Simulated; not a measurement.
# Timings for CaZnSe2: r²SCAN and HSE06

The system is a crystal of composition CaZnSe2. A run at the HSE06 level (4 atoms, 6×6×2 k mesh) took 39 s, on 4 threads of an Arm Neoverse V1. Every run below took under a minute.

Cell: 4 atoms, space group P3m1, edges of 4.273, 4.273 and 7.237 Å, angles of 90°, 90° and 120°, 28.61 Å³ per atom. Single points with forces and stress, run with an electronic-structure code. Settings: no spin polarisation. Each one ran with 4 threads of an Arm Neoverse V1.

| Method | Basis | k mesh | Gap (eV) | Pressure (GPa) | Largest force (eV/Å) | Wall time |
| --- | --- | --- | --- | --- | --- | --- |
| r²SCAN | PAW, 500 eV | 6×6×4 | 1.81 | 0.0 | 0.005 | 6.0 s |
| HSE06 | PAW, 420 eV | 6×6×2 | 2.31 | 0.6 | 0.069 | 39 s |

No ratio is drawn from the two times, since the runs differ in settings.

The HSE06 run was launched with `dft run input.yaml --threads 4 --pin off --max-ram 3686MiB --backend cpu --events-out ev --progress --plain --runs-dir out`.

Each time is the wall time of a single run on a shared host, where other jobs can slow it. The program was a development build of December 2026, and later builds may differ in speed. Gaps are read on the k mesh, which can miss the band edges. The results hold for the settings shown, and need not be converged.
